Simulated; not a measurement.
# Ti36N36HCl: results and run times by method

The system is a slab of composition Ti36N36HCl. A run at the r²SCAN level (74 atoms, 4×4×1 k mesh) needed 9.4 s, on one NVIDIA H100 GPU and 4 threads of an AMD EPYC 7R13 (Zen 3).

Cell: 74 atoms, edges of 8.994, 8.994 and 21.860 Å, angles of 90°. Single points with forces, computed with an electronic-structure code. Settings: a 4×4×1 k mesh; no spin polarisation. Each run used one NVIDIA H100 GPU and 4 threads of an AMD EPYC 7R13 (Zen 3).

| Method | Basis | Gap (eV) | Largest force (eV/Å) | Wall time |
| --- | --- | --- | --- | --- |
| PBE | PAW, 420 eV | none | 2.036 | 4.9 s |
| RPBE | PAW, 420 eV | none | 1.897 | 5.2 s |
| r²SCAN | PAW, 500 eV | none | 2.146 | 9.4 s |

No ratio to PBE is drawn for r²SCAN, since the runs differ in settings. The forces show that the atoms are well away from equilibrium.

Times are wall-clock times, each measured once on a shared host, where other jobs can slow it. Other jobs may have used the GPU too. The times of the program are those of a development build of December 2026. Results belong to these settings; their convergence is not shown here.
